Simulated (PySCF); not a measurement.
# What HF and CCSD cost for CH10BNSi2

CH10BNSi2 (SMILES B[SiH]([SiH3])NC) has 15 atoms, and is taken here as neutral and with spin multiplicity 1. A run at the CCSD/cc-pVDZ level (128 basis functions) finished in 2.5 min in PySCF, on 1 thread of an Intel Xeon at 2.5 GHz (Skylake/Cascade Lake). Every run below took under five minutes.

Neighbour distances include: Si–Si 2.34 Å, Si–N 1.74 Å, B–Si 1.95 Å, C–N 1.44 Å. Single points, computed with PySCF 2.14.0. Hardware for each run: 1 thread of an Intel Xeon at 2.5 GHz (Skylake/Cascade Lake).

| Method | Basis | Energy (hartree) | Correlation energy (hartree) | HOMO–LUMO gap (eV) | Dipole (D) | Wall time | Notes |
| --- | --- | --- | --- | --- | --- | --- | --- |
| HF | def2-SVP (128 functions) | −700.37856 | – | 10.49 | 1.99 | 53 s | also forces |
| B3LYP | 6-31G* (103 functions) | −702.67869 | – | 3.51 | 1.68 | 1.7 min | Cartesian functions; also forces |
| PBE0 | def2-SVP (128 functions) | −701.99028 | – | 3.79 | 1.64 | 2.5 min | also forces |
| CCSD | cc-pVDZ (128 functions) | −701.33493 | −0.68253 | – | – | 2.5 min | 13 frozen orbitals |

On like hardware and at like settings, PBE0/def2-SVP took about 2.8 times as long as HF/def2-SVP. No ratio to HF/def2-SVP is drawn for B3LYP/6-31G* or CCSD/cc-pVDZ, since the runs differ in settings.

The CCSD/cc-pVDZ run was launched with `OMP_NUM_THREADS=1 python run.py`.

Each time is the wall time of a single run on a host shared with other jobs, which makes it rough. The results hold for the settings shown, and need not be converged.
